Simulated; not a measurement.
# What PBE and CCSD(T) cost for Si2H3S

Si2H3S (SMILES [SiH+]1[SiH2]S1) has 6 atoms, and is taken here with a charge of +1 and with spin multiplicity 1. A run at the CCSD(T)/def2-TZVPP level (168 basis functions) finished in 14 s, on 2 threads of an Arm Neoverse V2. Every run below took under a minute.

Neighbour distances: Si–S 2.03 to 2.22 Å, Si–Si 2.24 Å, Si–H 1.47 to 1.48 Å. Single points, run with an electronic-structure code. Settings: def2-TZVPP (168 functions). Hardware for each run: 2 threads of an Arm Neoverse V2.

| Method | Energy (hartree) | Correlation energy (hartree) | HOMO–LUMO gap (eV) | Wall time | Notes |
| --- | --- | --- | --- | --- | --- |
| PBE-D4 | −978.26241 | – | – | 1.4 s |  |
| r²SCAN-D4 | −978.64504 | – | – | 3.3 s |  |
| B3LYP-D4 | −978.78926 | – | – | 2.0 s |  |
| PBE0-D4 | −978.34626 | – | 4.97 | 2.1 s |  |
| ωB97M-V | −978.65698 | – | – | 7.0 s |  |
| CCSD(T) | −977.35310 | −0.44472 | – | 14 s | 15 frozen orbitals |

On like hardware and at like settings, r²SCAN-D4 took about 2.4 times as long as PBE-D4, ωB97M-V about 5.2 times and CCSD(T) about 10 times.

The CCSD(T) run was launched with `dft run in.yaml --threads 2 --pin off --events-out ev --progress --plain --max-ram 4352MiB`.

Times are wall-clock times, each measured once on a host shared with other jobs, which makes it rough. The times of the program are those of a development build of December 2026. Unless noted, its times include a search for a lower state from other starts. Results belong to these settings; their convergence is not shown here.
